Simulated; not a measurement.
# What HF and r²SCAN cost for BSiH2F2

BSiH2F2 has 6 atoms, and is taken here as neutral and with spin multiplicity 2. A run at the r²SCAN-D4/def2-SVP level (70 basis functions) took 3.3 s, on 2 threads of an Intel Xeon Platinum 8259CL (Cascade Lake).

Neighbour distances: Si–F 1.66 Å, B–Si 1.84 Å, Si–H 1.47 Å, F–H 0.94 Å. No bond of normal length joins BSiHF and HF, which come within 1.74 Å. Single points, run with an electronic-structure code. Settings: unrestricted. Hardware for each run: 2 threads of an Intel Xeon Platinum 8259CL (Cascade Lake).

| Method | Basis | Energy (hartree) | Wall time | Notes |
| --- | --- | --- | --- | --- |
| r²SCAN-D4 | def2-SVP (70 functions) | −514.66868 | 3.3 s | no search from other starts |
| HF | STO-3G (26 functions) | −506.93869 | 0.75 s |  |

No ratio is drawn from the two times, since the runs differ in settings. ⟨S²⟩ of the unrestricted determinant reaches 1.49, against 0.75 for a pure spin state.

The r²SCAN-D4/def2-SVP run was launched with `dft run input.yaml --threads 2 --pin off --max-ram 4350MiB --events-out events.jsonl --progress --plain --runs-dir runs`.

Times are wall-clock times, each measured once on a host shared with other jobs, which makes it rough. The times of the program are those of a development build of December 2026. Unless noted, its times include a search for a lower state from other starts. Results belong to these settings; their convergence is not shown here.
